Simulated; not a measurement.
# Timings for C2H4BLi: HF and r²SCAN

C2H4BLi has 8 atoms, and is taken here with a charge of +1 and with spin multiplicity 2. A run at the r²SCAN-D4/def2-SVP level (71 basis functions) needed 2.6 s, on 2 threads of an Arm Neoverse V1. Every run below took under ten seconds.

Neighbour distances include: C–C 1.29 Å, B–C 1.47 Å, Li–C 2.32 Å, Li–B 2.26 Å. Single points, run with an electronic-structure code. Settings: unrestricted. Hardware for each run: 2 threads of an Arm Neoverse V1.

| Method | Basis | Energy (hartree) | Wall time | Notes |
| --- | --- | --- | --- | --- |
| r²SCAN-D4 | def2-SVP (71 functions) | −110.51050 | 2.6 s | no search from other starts |
| HF | STO-3G (24 functions) | −108.56425 | 0.12 s |  |

No ratio is drawn from the two times, since the runs differ in settings. ⟨S²⟩ of the unrestricted determinant reaches 0.99, against 0.75 for a pure spin state.

The r²SCAN-D4/def2-SVP run was launched with `dft run input.yaml --threads 2 --pin off --max-ram 4350MiB --events-out events.jsonl --progress --plain --runs-dir runs`.

Times are wall-clock times, each measured once on a host shared with other jobs, which makes it rough. The times of the program are those of a development build of December 2026. Unless noted, its times include a search for a lower state from other starts. Results belong to these settings; their convergence is not shown here.
